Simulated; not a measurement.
The cost of calculations on C4H3BrFN

C4H3BrFN (SMILES Fc1[nH]ccc1Br) has 10 atoms, and is taken here as neutral and with spin multiplicity 1. A run at the CCSD(T)/def2-SVP level (131 basis functions) finished in 40 s, on 2 threads of an Arm Neoverse V2. Every run below took under a minute.

Neighbour distances include: C–Br 1.88 Å, C–F 1.32 Å, C–N 1.36 to 1.38 Å, C–C 1.38 to 1.43 Å. Single points, run with an electronic-structure code. Each one ran with 2 threads of an Arm Neoverse V2.

Method   Basis                       Energy (hartree)  Correlation energy (hartree)  Wall time  Notes
MP2      def2-TZVPP (276 functions)  −2880.95955       −1.35332                      12 s       15 frozen orbitals
CCSD(T)  def2-SVP (131 functions)    −2880.09225       −1.15717                      40 s       15 frozen orbitals

No cost ratio is given, since the runs differ in settings.

Another geometry was used too. Neighbour distances include: C–Br 1.88 Å, C–F 1.33 Å, C–N 1.36 Å, C–C 1.37 to 1.41 Å. Single point, computed with an electronic-structure code. Settings: def2-SVP (131 functions); no search from other starts. r²SCAN-D4 took 2.0 s on 4 threads of an Arm Neoverse V1. Result: energy −2882.24759 hartree.

The CCSD(T)/def2-SVP run was launched with:
    dft run input.yaml --threads 2 --pin off --max-ram 5220MiB --events-out events.jsonl --progress --plain --runs-dir runs

Times are wall-clock times, each measured once on a shared host, where other jobs can slow it. The program was a development build of December 2026, and later builds may differ in speed. Unless noted, its times include a search for a lower state from other starts. Results belong to these settings; their convergence is not shown here.
